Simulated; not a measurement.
The cost of calculations on B12P12H

The system is a supercell of composition B12P12H with a charge of +1 per cell. A run at the HSE06 level (25 atoms, 1×1×1 shifted k mesh) finished in 4.4 s, on one NVIDIA H100 GPU and 4 threads of an AMD EPYC 7R13 (Zen 3). Every run below took under ten seconds.

Cell: 25 atoms, edges of 6.393, 6.393 and 9.589 Å, angles of 60°, 11.08 Å³ per atom. Single points with forces, populations and analysis of states, run with an electronic-structure code. Settings: a 1×1×1 shifted k mesh; no spin polarisation; symmetry off.

Method  Basis        Gap (eV)  Largest force (eV/Å)  Wall time  Hardware
r²SCAN  PAW, 500 eV  1.87      0.380                 6.8 s      4 threads, AMD EPYC 7R13 (Zen 3)
HSE06   PAW, 420 eV  –         0.344                 4.4 s      1 × NVIDIA H100 + 4 threads, AMD EPYC 7R13 (Zen 3)

No cost ratio is given, since the runs differ in hardware and settings. At one k point in this cell, the results of HSE06 may be off.

The HSE06 run was launched with:
    dft run in.yaml --threads 4 --pin off --max-ram 42750MiB --runs-dir r --events-out ev --progress --plain --backend cuda --devices 0, --max-vram 37GiB

Times are wall-clock times, each measured once on a host shared with other jobs, which makes it rough. Other jobs may have used the GPU too. The times of the program are those of a development build of December 2026. Gaps lie between the cell's highest filled and lowest empty level on the k mesh. The 1×1×1 mesh is coarse, and a denser one would cost more. Results belong to these settings; their convergence is not shown here.
